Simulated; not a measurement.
# How long does r²SCAN take for BGeSiH2F?

BGeSiH2F has 6 atoms, and is taken here as neutral and with spin multiplicity 1. A run at the r²SCAN-D4/def2-SVP level (88 basis functions) finished in 1.2 s, on 2 threads of an Intel Xeon Platinum 8488C (Sapphire Rapids). Every run below took under ten seconds.

Neighbour distances include: Ge–Si 2.87 Å, B–Ge 1.99 Å, Si–F 1.72 Å, B–Si 2.04 Å. Single points, run with an electronic-structure code. Each one ran with 2 threads of an Intel Xeon Platinum 8488C (Sapphire Rapids).
- r²SCAN-D4 (def2-SVP, 88 functions; no search from other starts): 1.2 s; energy −2491.79166 hartree
- HF (STO-3G, 39 functions): 0.28 s; energy −2460.79816 hartree

No cost ratio is given, since the runs differ in settings.

The r²SCAN-D4/def2-SVP run was launched with `dft run input.yaml --threads 2 --pin off --max-ram 4350MiB --events-out events.jsonl --progress --plain --runs-dir runs`.

Each time is the wall time of a single run on a host shared with other jobs, which makes it rough. The program was a development build of December 2026, and later builds may differ in speed. Unless noted, its times include a search for a lower state from other starts. The results hold for the settings shown, and need not be converged.
